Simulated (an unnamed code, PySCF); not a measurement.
# The cost of calculations on C2H

C2H (SMILES [C-]#C) has 3 atoms, and is taken here with a charge of −1 and with spin multiplicity 3, which need not be its ground state.

Neighbour distances: C–C 1.24 Å, C–H 1.07 Å. Single points, computed with the unnamed code. Settings: STO-3G (11 functions); unrestricted. Hardware for each run: 1 thread of an Arm Neoverse V1.

| Method | Energy (hartree) | Correlation energy (hartree) | Wall time | Notes |
| --- | --- | --- | --- | --- |
| PBE | −75.21213 | – | 21 s |  |
| SVWN5 | −74.57557 | – | 10 s |  |
| HF | −74.84378 | – | 0.18 s |  |
| B3LYP | −75.31568 | – | 18 s |  |
| HSE06 | −75.21889 | – | 14 s |  |
| PBE0 | −75.22381 | – | 14 s |  |
| B2PLYP | −75.17727 | – | 15 s | 2 frozen orbitals |
| MP2 | −74.90404 | −0.06026 | 0.32 s | 2 frozen orbitals |
| RPA@PBE | −74.99829 | −0.18385 | 33 s | 2 frozen orbitals |
| full CI | −74.95871 | – | 0.64 s | 2 frozen orbitals |

No ratio to PBE is drawn for the higher levels, because of searches for a lower state.

Another geometry was used too. Neighbour distances: C–C 1.21 Å, C–H 1.08 Å. Single points, run with PySCF 2.14.0 (with in-house routines). Settings: unrestricted. Each one ran with 1 thread of an Arm Neoverse V1.

| Method | Basis | Energy (hartree) | Correlation energy (hartree) | Notes |
| --- | --- | --- | --- | --- |
| PBE-D3(BJ) | ma-def2-TZVP (76 functions) | −76.49807 | – | density fitting |
| HF | aug-cc-pVTZ (115 functions) | −76.13991 | – | density fitting |
| B3LYP-D3(BJ) | ma-def2-TZVP (76 functions) | −76.60181 | – | density fitting |
| MP2 | aug-cc-pVTZ (115 functions) | −76.39204 | −0.25210 | 2 frozen orbitals |
| CCSD(T) | aug-cc-pVTZ (115 functions) | −76.42865 | −0.28871 | 2 frozen orbitals |

The highest filled level lies above zero in at least one run, where the extra charge is then held only by the finite basis. MP2/aug-cc-pVTZ gives 87 % of the correlation energy of CCSD(T)/aug-cc-pVTZ.

The full CI/STO-3G run was launched with `dft run input.yaml --threads 1 --pin off --max-ram 2610MiB --events-out events.jsonl --progress --plain --runs-dir runs`.

Times are wall-clock times, each measured once on a host shared with other jobs, which makes it rough. The unnamed code was a development build of December 2026, and later builds may differ in speed. Unless noted, its times include a search for a lower state from other starts. The results hold for the settings shown, and need not be converged.
